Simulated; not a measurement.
Timings for C2H9BrSi2: r²SCAN, CCSD(T) and more

C2H9BrSi2 (SMILES C[SiH2][SiH](C)Br) has 14 atoms, and is taken here as neutral and with spin multiplicity 1. A run at the CCSD(T)/def2-SVP level (141 basis functions) finished in 54 s, on 2 threads of an Intel Xeon at 2.5 GHz (Skylake/Cascade Lake).

Neighbour distances include: Si–Br 2.28 Å, Si–Si 2.36 Å, Si–C 1.89 to 1.90 Å, Si–H 1.49 Å. Single points, run with an electronic-structure code. Each run used 2 threads of an Intel Xeon at 2.5 GHz (Skylake/Cascade Lake).

Method   Basis                       Energy (hartree)  Correlation energy (hartree)  Wall time  Notes
MP2      def2-TZVPP (320 functions)  −3232.26298       −0.88100                      31 s       21 frozen orbitals
CCSD(T)  def2-SVP (141 functions)    −3231.57847       −0.80736                      54 s       21 frozen orbitals

No ratio is drawn from the two times, since the runs differ in settings.

Another geometry was used too. Neighbour distances include: Si–Br 2.26 Å, Si–Si 2.32 Å, Si–C 1.90 Å, Si–H 1.47 Å. Single point, computed with an electronic-structure code. Settings: def2-SVP (141 functions); no search from other starts. r²SCAN-D4 took 6.3 s on 2 threads of an Intel Xeon at 2.5 GHz (Skylake/Cascade Lake). Result: energy −3234.16859 hartree.

The CCSD(T)/def2-SVP run was launched with:
    dft run input.yaml --threads 2 --pin off --max-ram 4350MiB --events-out events.jsonl --progress --plain --runs-dir runs

Each time is the wall time of a single run on a shared host, where other jobs can slow it. The program was a development build of December 2026, and later builds may differ in speed. Unless noted, its times include a search for a lower state from other starts. Results belong to these settings; their convergence is not shown here.
